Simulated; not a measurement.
# Timings for K4CuP2: PBE and r²SCAN

The system is a crystal of composition K4CuP2. A run at the r²SCAN level (7 atoms, 8×8×4 k mesh) finished in 65 s, on 1 thread of an Intel Xeon 6975P-C (Granite Rapids). Every run below took under five minutes.

Cell: 7 atoms, space group Cm, edges of 5.918, 5.918 and 9.341 Å, angles of 95.9°, 95.9° and 41°, 30.47 Å³ per atom. Single points with forces and stress, run with an electronic-structure code. Settings: an 8×8×4 k mesh; no spin polarisation. Each one ran with 1 thread of an Intel Xeon 6975P-C (Granite Rapids).

| Method | Basis | Gap (eV) | Pressure (GPa) | Largest force (eV/Å) | Wall time | Notes |
| --- | --- | --- | --- | --- | --- | --- |
| PBE | PAW, 420 eV | none | 0.0 | 0.004 | 2.9 min | also bands on a path, DOS, Bader charges, populations and fields on a grid |
| r²SCAN | PAW, 500 eV | none | −0.8 | 0.157 | 65 s |  |

No ratio is drawn from the two times, since the runs differ in settings.

The r²SCAN run was launched with `dft run input.yaml --threads 1 --pin off --max-ram 2560MiB --backend cpu --events-out ev --progress --plain --runs-dir out`.

Times are wall-clock times, each measured once on a shared host, where other jobs can slow it. The program was a development build of December 2026, and later builds may differ in speed. Results belong to these settings; their convergence is not shown here.
